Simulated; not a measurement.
# What PBE and PBE0 cost for C5B

C5B has 6 atoms, and is taken here with a charge of +1 and with spin multiplicity 3, which need not be its ground state. A run at the PBE0-D4/def2-TZVP level (186 basis functions) finished in 7.5 s, on 4 threads of an Intel Xeon Platinum 8488C (Sapphire Rapids). Every run below took under ten seconds.

Neighbour distances: C–C 1.30 to 1.39 Å, B–C 1.49 to 1.83 Å. Single points, computed with an electronic-structure code. Settings: def2-TZVP (186 functions); unrestricted; no search from other starts. Each run used 4 threads of an Intel Xeon Platinum 8488C (Sapphire Rapids).

| Method | Energy (hartree) | Wall time | Notes |
| --- | --- | --- | --- |
| LDA | −212.71985 | 0.85 s | started from an earlier run |
| PBE-D4 | −214.47792 | 1.6 s | started from an earlier run |
| PBE0-D4 | −214.47272 | 7.5 s |  |

No ratio to PBE-D4 is drawn for PBE0-D4, since the runs differ in settings.

The PBE0-D4 run was launched with `dft run in.yaml --threads 4 --pin off --events-out ev --progress --plain --max-ram 4787MiB`.

Each time is the wall time of a single run on a host shared with other jobs, which makes it rough. The times of the program are those of a development build of December 2026. The results hold for the settings shown, and need not be converged.
